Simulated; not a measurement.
# CuZn47O48 at 2 levels of theory: results, times and hardware

The system is a supercell of composition CuZn47O48 with a charge of +1 per cell. A run at the HSE06 level (96 atoms, 1×1×1 shifted k mesh) finished in 60 s, on one NVIDIA GB200 GPU and 8 threads of an Arm Neoverse V2.

Cell: 96 atoms, edges of 9.690, 11.189 and 10.429 Å, angles of 90°, 11.78 Å³ per atom. Single point with forces, populations and analysis of states, run with an electronic-structure code. Settings: plane waves to 420 eV with PAW; a 1×1×1 shifted k mesh; no spin polarisation; symmetry off. HSE06 took 60 s on one NVIDIA GB200 GPU and 8 threads of an Arm Neoverse V2. Result: gap 0.52 eV, largest force 0.822 eV/Å.

The forces show that the atoms are well away from equilibrium.

Starting cell: 96 atoms, edges of 9.690, 11.189 and 10.429 Å, angles of 90°, 11.78 Å³ per atom. Its atoms' positions may differ from those above. Relaxation of the atoms, run with an electronic-structure code. Further output: populations. Settings: plane waves to 420 eV with PAW; a 1×1×1 shifted k mesh; no spin polarisation; symmetry off. PBEsol took 8.4 s on one NVIDIA GB200 GPU and 8 threads of an Arm Neoverse V2. Result: no gap.

The HSE06 run was launched with `dft run in.yaml --threads 8 --pin off --max-ram 118750MiB --runs-dir r --events-out ev --progress --plain --backend cuda --devices 0, --max-vram 170GiB`.

Each time is the wall time of a single run on a host shared with other jobs, which makes it rough. Other jobs may have used the GPU too. The program was a development build of December 2026, and later builds may differ in speed. Gaps lie between the cell's highest filled and lowest empty level on the k mesh. The 1×1×1 mesh is coarse, and a denser one would cost more. Results belong to these settings; their convergence is not shown here.
